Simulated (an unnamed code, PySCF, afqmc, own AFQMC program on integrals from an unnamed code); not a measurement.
# What PBE cost for SiH4Cl

SiH4Cl has 6 atoms, and is taken here as neutral and with spin multiplicity 2.

Neighbour distances: Cl–H 1.35 Å, Si–H 1.48 Å. No bond of normal length joins SiH3 and HCl, which come within 1.89 Å. The geometry need not be a minimum. Single points, computed with the unnamed code.

| Method | Basis | Energy (hartree) | Correlation energy (hartree) | Wall time | Hardware | Notes |
| --- | --- | --- | --- | --- | --- | --- |
| PBE | cc-pVDZ (56 functions) | −751.67855 | – | 1.0 s | 1 thread, AMD EPYC 7R13 (Zen 3) | unrestricted |
| B97M-V | cc-pVDZ (56 functions) | −751.83230 | – | 4.2 s | 1 thread, AMD EPYC 7R13 (Zen 3) | unrestricted |
| r²SCAN | cc-pVDZ (56 functions) | −751.96864 | – | 2.3 s | 1 thread, AMD EPYC 7R13 (Zen 3) | unrestricted |
| HF | cc-pVDZ (56 functions) | −750.69625 | – | 0.49 s | 1 thread, AMD EPYC 7R13 (Zen 3) | unrestricted |
| B3LYP | cc-pVDZ (56 functions) | −752.06837 | – | 1.4 s | 1 thread, AMD EPYC 7R13 (Zen 3) | unrestricted |
| PBE0 | cc-pVDZ (56 functions) | −751.75005 | – | 1.4 s | 1 thread, AMD EPYC 7R13 (Zen 3) | unrestricted |
| ωB97M-V | cc-pVDZ (56 functions) | −751.95708 | – | 5.5 s | 1 thread, AMD EPYC 7R13 (Zen 3) | unrestricted |
| B2PLYP | cc-pVDZ (56 functions) | −751.74226 | – | 1.4 s | 1 thread, AMD EPYC 7R13 (Zen 3) | 10 frozen orbitals; unrestricted |
| RPA@PBE | cc-pVDZ (56 functions) | −751.14320 | −0.46767 | 1.2 s | 1 thread, AMD EPYC 7R13 (Zen 3) | 10 frozen orbitals; unrestricted |
| MRCISD+Q(3,3) | cc-pVDZ (56 functions) | −750.99178 | – | 1.7 s | 1 × NVIDIA H100 + 2 threads, AMD EPYC 7R13 (Zen 3) | frozen core; restricted open-shell |
| CCSD(T) | cc-pVDZ (56 functions) | −750.99331 | −0.29706 | 1.5 s | 1 thread, AMD EPYC 7R13 (Zen 3) | 10 frozen orbitals; unrestricted |
| CCSD(T) | def2-QZVPP (260 functions) | −751.15846 | −0.41780 | 9.5 s | 1 × NVIDIA H100 + 1 thread, AMD EPYC 7R13 (Zen 3) | 10 frozen orbitals; unrestricted |
| CCSDT(Q) | cc-pVDZ (56 functions) | −750.99462 | −0.29837 | 7.0 s | 1 × NVIDIA H100 + 2 threads, AMD EPYC 7R13 (Zen 3) | 10 frozen orbitals; unrestricted |

No ratio to PBE/cc-pVDZ is drawn for the higher levels, because of different hardware or settings or searches for a lower state. CCSDT(Q)/cc-pVDZ lies 1.31 millihartree below CCSD(T)/cc-pVDZ.

The geometry is the same as above. Single point, run with afqmc (an in-house AFQMC program). Settings: cc-pVTZ (124 functions); unrestricted; 15 correlated electrons; integrals made beforehand. AFQMC/HF (phaseless, with the HF trial state; statistical error 1.00 millihartree) result: energy −751.11648 hartree.

Another geometry was used too. Neighbour distances: Cl–H 1.30 Å, Si–H 1.48 Å. No bond of normal length joins SiH3 and HCl, which come within 2.49 Å. The geometry comes from a search for a transition state. Single points, run with PySCF 2.14.0. Settings: unrestricted; density fitting. Each one ran with 1 thread of an Intel Xeon at 2.5 GHz (Skylake/Cascade Lake).

| Method | Basis | Energy (hartree) | Correlation energy (hartree) | Dipole (D) | Notes |
| --- | --- | --- | --- | --- | --- |
| PBE-D4 | def2-TZVPP (140 functions) | −751.71175 | – | 2.14 |  |
| r²SCAN-D4 | def2-TZVPP (140 functions) | −751.99815 | – | 2.19 |  |
| ωB97M-V | def2-TZVPP (140 functions) | −751.98926 | – | 1.90 |  |
| PBE-QIDH | def2-TZVPP (140 functions) | −751.60767 | – | – | 10 frozen orbitals |
| CCSD(T) | def2-SVP (56 functions) | −750.75659 | −0.28909 | – | 10 frozen orbitals |

The AFQMC/HF/cc-pVTZ run was launched with `afqmc ham --method phaseless --trial hf --walkers 600 --populations 10 --least-time 40 --time-step 0.005 --steps-per-block 20 --equilibration-blocks 112 --max-blocks 4000 --target-error 0.00115 --factor-cut 1e-05 --start spin_pure --seed 3631 --taylor-order 6`.

Times are wall-clock times, each measured once on a shared host, where other jobs can slow it. Other jobs may have used the GPU too. The unnamed code was a development build of December 2026, and later builds may differ in speed. Unless noted, its times include a search for a lower state from other starts. Results belong to these settings; their convergence is not shown here.
